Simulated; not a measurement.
The cost of calculations on W8TeS15

The system is a periodic cell of composition W8TeS15. A run at the r²SCAN level (24 atoms, 6×6×4 k mesh) took 43 s, on 8 threads of an Intel Xeon Platinum 8259CL (Cascade Lake).

Cell: 24 atoms, space group P3m1, edges of 6.342, 6.342 and 12.370 Å, angles of 90°, 90° and 120°, 17.95 Å³ per atom. Single points with forces, stress and bands on a path, computed with an electronic-structure code. Settings: a 6×6×4 k mesh; no spin polarisation. Each run used 8 threads of an Intel Xeon Platinum 8259CL (Cascade Lake).

Method      Basis        Gap (eV)  Pressure (GPa)  Largest force (eV/Å)  Wall time
PBE-D3(BJ)  PAW, 420 eV  0.80      0.0             0.005                 89 s
r²SCAN      PAW, 500 eV  0.91      2.2             0.401                 43 s

No cost ratio is given, since the runs differ in settings.

The r²SCAN run was launched with:
    dft run input.yaml --threads 8 --pin off --max-ram 22528MiB --backend cpu --events-out ev --progress --plain --runs-dir out

Each time is the wall time of a single run on a shared host, where other jobs can slow it. The program was a development build of December 2026, and later builds may differ in speed. Gaps are read on the k mesh, which can miss the band edges. Results belong to these settings; their convergence is not shown here.
